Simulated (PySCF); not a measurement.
C2H4AlClSi at 8 levels of theory: results, times and hardware

C2H4AlClSi (SMILES C#C[SiH2][AlH][Cl]) has 9 atoms, and is taken here as neutral and with spin multiplicity 1. A run at the CCSD/6-311G** level (138 basis functions) took 1.9 min in PySCF, on 1 thread of an Arm Neoverse V1. Every run below took under five minutes.

Neighbour distances include: Al–Cl 2.10 Å, Al–Si 2.45 Å, Si–C 1.83 Å, C–C 1.21 Å. Single points, run with PySCF 2.14.0.

Method  Basis                        Energy (hartree)  Correlation energy (hartree)  HOMO–LUMO gap (eV)  Dipole (D)  Wall time  Hardware                                               Notes
BP86    def2-TZVP (197 functions)    −1070.88670       –                             3.71                1.44        2.8 min    1 thread, Arm Neoverse V1                              also forces
HF      def2-SVP (102 functions)     −1068.05659       –                             10.90               1.84        8.7 s      1 thread, Arm Neoverse V1                              also forces
B3LYP   6-31G* (95 functions)        −1070.74228       –                             5.07                1.91        43 s       1 thread, Arm Neoverse V1                              Cartesian functions; also forces
PBE0    def2-SVP (102 functions)     −1069.87796       –                             5.53                1.48        69 s       1 thread, Arm Neoverse V1                              also forces
ωB97X   def2-SVP (102 functions)     −1070.33017       –                             9.70                1.61        58 s       1 thread, Arm Neoverse V1                              also forces
B2PLYP  def2-TZVP (197 functions)    −1070.35957       –                             –                   –           2.1 min    1 thread, Arm Neoverse V1                              17 frozen orbitals
MP2     aug-cc-pVDZ (163 functions)  −1069.00570       −0.56373                      –                   –           11 s       1 thread, Intel Xeon Platinum 8488C (Sapphire Rapids)  17 frozen orbitals
CCSD    6-311G** (138 functions)     −1069.06627       −0.60349                      –                   –           1.9 min    1 thread, Arm Neoverse V1                              17 frozen orbitals

On like hardware and at like settings, PBE0/def2-SVP took about 8.0 times as long as HF/def2-SVP. No ratio to HF/def2-SVP is drawn for some of the others, since the runs differ in hardware or settings.

The CCSD/6-311G** run was launched with:
    OMP_NUM_THREADS=1 python input.py

Each time is the wall time of a single run on a shared host, where other jobs can slow it. Results belong to these settings; their convergence is not shown here.
